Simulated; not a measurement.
# The cost of calculations on C5H5ClF2Hf

C5H5ClF2Hf (SMILES [F][Hf]1234([F])([Cl])[CH]5[CH]1[CH]2[CH]3[CH]54) has 14 atoms, and is taken here as neutral and with spin multiplicity 1. A run at the CCSD(T)/def2-TZVPP level (385 basis functions) needed 26 s, on one NVIDIA H100 GPU and 2 threads of an AMD EPYC 7R13 (Zen 3).

Neighbour distances include: Hf–Cl 2.37 Å, Hf–F 1.91 Å, Hf–C 2.50 to 2.52 Å, C–C 1.41 Å. Single points, computed with an electronic-structure code. Settings: core potential. Each run used one NVIDIA H100 GPU and 2 threads of an AMD EPYC 7R13 (Zen 3).

| Method | Basis | Energy (hartree) | Correlation energy (hartree) | HOMO–LUMO gap (eV) | Dipole (D) | Wall time | Notes |
| --- | --- | --- | --- | --- | --- | --- | --- |
| LDA | def2-TZVPP (385 functions) | −897.27922 | – | 4.82 | – | 3.5 s |  |
| BLYP-D4 | def2-TZVPP (385 functions) | −901.81402 | – | 4.84 | – | 3.8 s |  |
| B97M-V | def2-TZVPP (385 functions) | −901.75615 | – | 5.37 | – | 5.5 s |  |
| r²SCAN-D4 | def2-TZVPP (385 functions) | −901.72973 | – | 5.32 | 3.46 | 4.3 s | also forces |
| HSE06-D4 | def2-TZVPP (385 functions) | −901.31668 | – | 6.12 | – | 3.1 s |  |
| LC-ωPBE | def2-TZVPP (385 functions) | −901.56970 | – | 11.68 | – | 3.8 s |  |
| PBE0-D4 | def2-TZVPP (385 functions) | −901.34560 | – | 6.90 | – | 4.8 s |  |
| B2PLYP | def2-TZVPP (385 functions) | −901.41324 | – | – | – | 4.7 s | 12 frozen orbitals |
| MP2 | def2-QZVPP (700 functions) | −900.59729 | −1.99292 | – | – | 6.0 s | 12 frozen orbitals |
| RPA@PBE | def2-TZVPP (385 functions) | −901.25464 | −2.79099 | – | – | 6.5 s | 12 frozen orbitals |
| CCSD(T) | def2-TZVPP (385 functions) | −900.50072 | −1.92626 | – | – | 26 s | 12 frozen orbitals |

No ratio to LDA/def2-TZVPP is drawn for the higher levels, because of different settings or a GPU on a shared host.

The CCSD(T)/def2-TZVPP run was launched with `dft run in.yaml --threads 2 --pin off --events-out ev --progress --plain --max-ram 22528MiB --backend cuda --devices 0, --max-vram 18GiB`.

Times are wall-clock times, each measured once on a host shared with other jobs, which makes it rough. Other jobs may have used the GPU too. The program was a development build of December 2026, and later builds may differ in speed. Unless noted, its times include a search for a lower state from other starts. The results hold for the settings shown, and need not be converged.
